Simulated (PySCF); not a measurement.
# C3H5F3O2Si: results and run times by method

C3H5F3O2Si (SMILES CO[SiH2]C(=O)C(F)(F)F) has 14 atoms, and is taken here as neutral and with spin multiplicity 1. An NMR calculation at the PBE0/aug-cc-pVDZ level (256 basis functions) needed 44 s in PySCF, on 1 thread of an Intel Xeon 6975P-C (Granite Rapids). Every run below took under a minute.

Neighbour distances include: Si–O 1.60 Å, Si–C 1.91 Å, C–F 1.33 to 1.35 Å, C–O 1.20 to 1.40 Å. NMR calculations, run with PySCF 2.14.0 (with in-house routines). Settings: density fitting. Each run used 1 thread of an Intel Xeon 6975P-C (Granite Rapids).
- PBE0 (aug-cc-pVDZ, 256 functions; continuum solvent, cyclohexane; also field gradients): 44 s; mean C shielding 66.5 ppm, mean H shielding 27.25 ppm, HOMO–LUMO gap 5.59 eV
- mPW1PW91 (6-31G, 95 functions): 11 s; mean C shielding 70.9 ppm, mean H shielding 28.42 ppm, HOMO–LUMO gap 5.67 eV

No cost ratio is given, since the runs differ in settings.

Times are wall-clock times, each measured once on a host shared with other jobs, which makes it rough. Results belong to these settings; their convergence is not shown here.
